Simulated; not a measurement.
# The cost of calculations on C4H12BNSi

C4H12BNSi (SMILES CB(C)N1CC[SiH2]1) has 19 atoms, and is taken here as neutral and with spin multiplicity 1. A run at the CCSD(T)/def2-SVP level (162 basis functions) finished in 61 s, on 4 threads of an Arm Neoverse V1. Every run below took under five minutes.

Neighbour distances include: Si–N 1.77 Å, Si–C 1.90 Å, C–N 1.49 Å, C–C 1.56 Å. Single points, computed with an electronic-structure code. Each run used 4 threads of an Arm Neoverse V1.
- MP2 (def2-TZVPP, 396 functions; 11 frozen orbitals): 22 s; energy −527.80568 hartree, correlation energy −1.12279 hartree
- CCSD(T) (def2-SVP, 162 functions; 11 frozen orbitals): 61 s; energy −527.35017 hartree, correlation energy −1.03023 hartree

No ratio is drawn from the two times, since the runs differ in settings.

Another geometry was used too. Neighbour distances include: Si–N 1.75 Å, Si–C 1.91 Å, C–N 1.47 Å, C–C 1.53 Å. Single point, computed with an electronic-structure code. Settings: def2-SVP (162 functions); no search from other starts. r²SCAN-D4 took 2.9 s on 4 threads of an Arm Neoverse V1. Result: energy −528.35513 hartree.

The CCSD(T)/def2-SVP run was launched with `dft run input.yaml --threads 4 --pin off --max-ram 7830MiB --events-out events.jsonl --progress --plain --runs-dir runs`.

Times are wall-clock times, each measured once on a host shared with other jobs, which makes it rough. The program was a development build of December 2026, and later builds may differ in speed. Unless noted, its times include a search for a lower state from other starts. The results hold for the settings shown, and need not be converged.
